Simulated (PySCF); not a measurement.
C4H6OSe: results and run times by method

C4H6OSe (SMILES C=CC(=[Se])OC) has 12 atoms, and is taken here as neutral and with spin multiplicity 1. An NMR calculation at the PBE0 level (238 basis functions) needed 1.9 min in PySCF, on 1 thread of an Arm Neoverse N1. Every run below took under five minutes.

Neighbour distances: C–Se 1.79 Å, C–O 1.32 to 1.41 Å, C–C 1.33 to 1.45 Å, C–H 1.08 to 1.09 Å. NMR calculations, computed with PySCF 2.14.0 (with in-house routines). Settings: density fitting. Hardware for each run: 1 thread of an Arm Neoverse N1.

Method  Basis                        Mean C shielding (ppm)  Mean H shielding (ppm)  HOMO–LUMO gap (eV)  Wall time  Notes
B97-D   pcSseg-1 (156 functions)     45.4                    26.50                   1.97                37 s
PBE0    Sadlej pVTZ (238 functions)  54.1                    26.36                   3.82                1.9 min    also field gradients, a triplet excitation and fields on a grid
WP04    pcSseg-0 (82 functions)      35.7                    27.97                   2.92                10 s

No ratio to B97-D/pcSseg-1 is drawn for PBE0 or WP04/pcSseg-0, since the runs differ in settings.

Each time is the wall time of a single run on a shared host, where other jobs can slow it. Results belong to these settings; their convergence is not shown here.
